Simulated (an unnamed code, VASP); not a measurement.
# SnGeO2: results and run times by method

The system is a crystal of composition SnGeO2. A run at the G₀W₀@PBE level (4 atoms, 4×4×4 k mesh) needed 20 s in the unnamed code, on one NVIDIA H100 GPU and 2 threads of an AMD EPYC 7R13 (Zen 3).

Cell: 4 atoms, space group P4mm, edges of 3.672, 3.672 and 4.557 Å, angles of 90°, 15.36 Å³ per atom. Single points, computed with the unnamed code. Settings: no spin polarisation.
- PBE (plane waves to 420 eV with PAW; 8×8×6 mesh; also forces, stress and bands on a path): 5.0 s on 2 threads of an AMD EPYC 7R13 (Zen 3); gap 0.55 eV, pressure 5.8 GPa, largest force 0.533 eV/Å
- r²SCAN (plane waves to 500 eV with PAW; 8×8×6 mesh; also forces, stress and bands on a path): 8.0 s on 2 threads of an AMD EPYC 7R13 (Zen 3); gap 0.74 eV, pressure 1.2 GPa, largest force 0.018 eV/Å
- HSE06 (plane waves to 420 eV with PAW; 6×6×4 mesh; also forces, stress and bands on a path): 57 s on one NVIDIA H100 GPU and 2 threads of an AMD EPYC 7R13 (Zen 3); gap 1.09 eV, pressure 0.6 GPa, largest force 0.161 eV/Å
- PBE0 (plane waves to 420 eV with PAW; 6×6×4 mesh; also forces, stress, bands on a path and fields on a grid): 63 s on one NVIDIA H100 GPU and 2 threads of an AMD EPYC 7R13 (Zen 3); gap 1.75 eV, pressure 0.6 GPa, largest force 0.179 eV/Å
- G₀W₀@PBE (plane waves to 420 eV with PAW; 4×4×4 mesh; 183 empty bands; screening to 120 eV; contour deformation): 20 s on one NVIDIA H100 GPU and 2 threads of an AMD EPYC 7R13 (Zen 3); gap 1.09 eV

No ratio to PBE is drawn for the higher levels, since the runs differ in hardware or settings. The 1.09 eV of G₀W₀@PBE is a quasiparticle gap; its starting point has 0.79 eV.

Starting cell: 4 atoms, space group P4mm, edges of 3.716, 3.716 and 4.553 Å, angles of 90°, 15.71 Å³ per atom. Relaxation of cell and atoms, run with VASP 6.6.1. Settings: plane waves to 660 eV with PAW (Ge_d, O, Sn_d); a 6×6×6 k mesh; no spin polarisation; r²SCAN+rVV10 with 1 MPI rank on an Intel Xeon. Result: relaxed volume 15.31 Å³/atom, gap 0.70 eV.

r²SCAN+rVV10 includes a first relaxation with PBE.

Each step of the r²SCAN+rVV10 run was launched with `mpirun -np 1 vasp_std > vasp.out`.

Times are wall-clock times, each measured once on a host shared with other jobs, which makes it rough. Other jobs may have used the GPU too. The unnamed code was a development build of December 2026, and later builds may differ in speed. Gaps are read on the k mesh, which can miss the band edges. The results hold for the settings shown, and need not be converged.
